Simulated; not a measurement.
# Timings for B2SiH5OCl: HF and r²SCAN

B2SiH5OCl (SMILES BBO[SiH2]Cl) has 10 atoms, and is taken here as neutral and with spin multiplicity 1. A run at the r²SCAN-D4/def2-SVP level (103 basis functions) needed 1.2 s, on 2 threads of an Intel Xeon 6975P-C (Granite Rapids).

Neighbour distances include: Si–Cl 2.00 Å, Si–O 1.60 Å, B–O 1.33 Å, B–B 1.65 Å. Single points, run with an electronic-structure code. Hardware for each run: 2 threads of an Intel Xeon 6975P-C (Granite Rapids).
- r²SCAN-D4 (def2-SVP, 103 functions; no search from other starts): 1.2 s; energy −877.22503 hartree, HOMO–LUMO gap 3.97 eV
- HF (STO-3G, 38 functions): 0.14 s; energy −865.77407 hartree

No ratio is drawn from the two times, since the runs differ in settings.

The r²SCAN-D4/def2-SVP run was launched with `dft run input.yaml --threads 2 --pin off --max-ram 4350MiB --events-out events.jsonl --progress --plain --runs-dir runs`.

Each time is the wall time of a single run on a host shared with other jobs, which makes it rough. The program was a development build of December 2026, and later builds may differ in speed. Unless noted, its times include a search for a lower state from other starts. The results hold for the settings shown, and need not be converged.
